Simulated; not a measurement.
# What PBE and CCSD(T) cost for AlSiH3SO

AlSiH3SO has 7 atoms, and is taken here as neutral and with spin multiplicity 1. A run at the CCSD(T)/def2-TZVPP level (199 basis functions) needed 40 s, on 2 threads of an Arm Neoverse V2. Every run below took under a minute.

Neighbour distances include: Al–S 2.17 Å, Si–O 1.63 Å, Al–O 1.69 Å, S–H 1.34 Å. Single points, run with an electronic-structure code. Settings: def2-TZVPP (199 functions). Each one ran with 2 threads of an Arm Neoverse V2.
- PBE-D4: 2.0 s; energy −1006.75585 hartree
- r²SCAN-D4: 4.3 s; energy −1007.17323 hartree
- B3LYP-D4: 2.5 s; energy −1007.36887 hartree
- PBE0-D4: 2.9 s; energy −1006.83664 hartree, HOMO–LUMO gap 4.20 eV
- ωB97M-V: 8.0 s; energy −1007.21699 hartree
- CCSD(T) (16 frozen orbitals): 40 s; energy −1005.81168 hartree, correlation energy −0.65330 hartree

With matching settings and hardware, r²SCAN-D4 took about 2.2 times as long as PBE-D4, ωB97M-V about 4.0 times and CCSD(T) about 20 times.

The CCSD(T) run was launched with `dft run in.yaml --threads 2 --pin off --events-out ev --progress --plain --max-ram 4352MiB`.

Each time is the wall time of a single run on a host shared with other jobs, which makes it rough. The times of the program are those of a development build of December 2026. Unless noted, its times include a search for a lower state from other starts. Results belong to these settings; their convergence is not shown here.
